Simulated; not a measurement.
# How long does PBE0 take for GeSb2?

GeSb2 has 3 atoms, and is taken here with a charge of −1 and with spin multiplicity 2. A run at the PBE0-D4/def2-TZVPD level (166 basis functions) needed 7.5 s, on 2 threads of an Arm Neoverse V2, building on an earlier run.

Neighbour distances: Sb–Sb 2.69 Å, Ge–Sb 2.64 Å. Single points, run with an electronic-structure code. Settings: def2-TZVPD (166 functions); unrestricted; no search from other starts; core potential; started from an earlier run. Each one ran with 2 threads of an Arm Neoverse V2.
- PBE-D4: 4.5 s; energy −2557.32382 hartree
- r²SCAN-D4: 11 s; energy −2557.81357 hartree
- PBE0-D4: 7.5 s; energy −2557.39037 hartree

No ratio to PBE-D4 is drawn for r²SCAN-D4 or PBE0-D4, because of a start from an earlier run. The highest filled level lies above zero in at least one run, where the extra charge is then held only by the finite basis.

The PBE0-D4 run was launched with `dft run in.yaml --threads 2 --pin off --events-out ev --progress --plain --max-ram 4352MiB`.

Times are wall-clock times, each measured once on a host shared with other jobs, which makes it rough. The program was a development build of December 2026, and later builds may differ in speed. The results hold for the settings shown, and need not be converged.
